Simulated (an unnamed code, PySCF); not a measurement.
# How long does PBE0 take for C7H9S?

C7H9S (SMILES CSC1=CC=CC[CH+]1) has 17 atoms, and is taken here with a charge of +1 and with spin multiplicity 1. A TDDFT calculation at the PBE0/def2-SVPD level (239 basis functions) needed 45 s in PySCF, on 1 thread of an Arm Neoverse V1.

Neighbour distances: C–S 1.75 to 1.81 Å, C–C 1.37 to 1.46 Å, C–H 1.08 to 1.10 Å. TDDFT calculations with polarisability, run with PySCF 2.14.0 (with in-house routines). Settings: density fitting. Each one ran with 1 thread of an Arm Neoverse V1.

| Method | Basis | Lowest singlet excitation (eV) | HOMO–LUMO gap (eV) | Wall time | Notes |
| --- | --- | --- | --- | --- | --- |
| B97-D | IGLO-II (243 functions) | 1.26 | 0.85 | 54 s | 3 singlets |
| PBE0 | def2-SVPD (239 functions) | 1.71 | 2.46 | 45 s | 6 singlets and 2 triplets |

No cost ratio is given, since the runs differ in settings.

Another geometry was used too. Neighbour distances: C–S 1.74 to 1.81 Å, C–C 1.37 to 1.46 Å, C–H 1.08 to 1.10 Å. Single point, computed with the unnamed code. Settings: def2-SVP (161 functions); no search from other starts. r²SCAN-D4 result: energy −669.54333 hartree.

The r²SCAN-D4/def2-SVP run was launched with `dft run input.yaml --threads 4 --pin off --max-ram 7830MiB --events-out events.jsonl --progress --plain --runs-dir runs`.

Each time is the wall time of a single run on a host shared with other jobs, which makes it rough. Results belong to these settings; their convergence is not shown here.
